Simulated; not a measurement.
Timings for Si2H4O6: PBE, CCSD(T) and more

Si2H4O6 has 12 atoms, and is taken here with a charge of +1 and with spin multiplicity 2. A run at the CCSD(T)/def2-SVP level (140 basis functions) finished in 3.0 min, on 4 threads of an Arm Neoverse V2, building on an earlier run. Every run below took under five minutes.

Neighbour distances: Si–Si 2.40 Å, Si–O 1.63 to 1.69 Å, O–H 0.96 Å. Single points, computed with an electronic-structure code. Settings: unrestricted; no search from other starts. Each run used 4 threads of an Arm Neoverse V2.

Method      Basis                      Energy (hartree)  Correlation energy (hartree)  Wall time  Notes
PBE-D4      def2-TZVP (284 functions)  −1032.23811       –                             6.5 s      started from an earlier run
PBE0-D4     def2-TZVP (284 functions)  −1032.25749       –                             15 s
r²SCANh-D4  def2-TZVP (284 functions)  −1032.69188       –                             22 s       started from an earlier run
CCSD(T)     def2-SVP (140 functions)   −1030.12322       −1.32304                      3.0 min    16 frozen orbitals; started from an earlier run

No ratio to PBE-D4/def2-TZVP is drawn for PBE0-D4/def2-TZVP, r²SCANh-D4/def2-TZVP or CCSD(T)/def2-SVP, because of different settings or a start from an earlier run. The T1 diagnostic reaches 0.064, so coupled cluster is less dependable here than usual.

The CCSD(T)/def2-SVP run was launched with:
    dft run in.yaml --threads 4 --pin off --events-out ev --progress --plain --max-ram 4787MiB

Each time is the wall time of a single run on a shared host, where other jobs can slow it. The program was a development build of December 2026, and later builds may differ in speed. Results belong to these settings; their convergence is not shown here.
